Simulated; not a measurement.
# The cost of calculations on C2H4BLi

C2H4BLi has 8 atoms, and is taken here with a charge of +1 and with spin multiplicity 2. A run at the r²SCAN-D4/def2-SVP level (71 basis functions) took 2.4 s, on 2 threads of an Arm Neoverse V1. Every run below took under ten seconds.

Neighbour distances: C–C 1.31 Å, B–C 1.39 Å, Li–B 2.14 Å, C–H 1.08 to 1.09 Å. No bond of normal length joins C2H2BLi, H and H, which come within 0.80 Å. Single points, computed with an electronic-structure code. Settings: unrestricted. Each run used 2 threads of an Arm Neoverse V1.
- r²SCAN-D4 (def2-SVP, 71 functions; no search from other starts): 2.4 s; energy −110.41690 hartree
- HF (STO-3G, 24 functions): 0.20 s; energy −108.47874 hartree

No ratio is drawn from the two times, since the runs differ in settings. ⟨S²⟩ of the unrestricted determinant reaches 1.11, against 0.75 for a pure spin state.

The r²SCAN-D4/def2-SVP run was launched with `dft run input.yaml --threads 2 --pin off --max-ram 4350MiB --events-out events.jsonl --progress --plain --runs-dir runs`.

Each time is the wall time of a single run on a shared host, where other jobs can slow it. The times of the program are those of a development build of December 2026. Unless noted, its times include a search for a lower state from other starts. The results hold for the settings shown, and need not be converged.
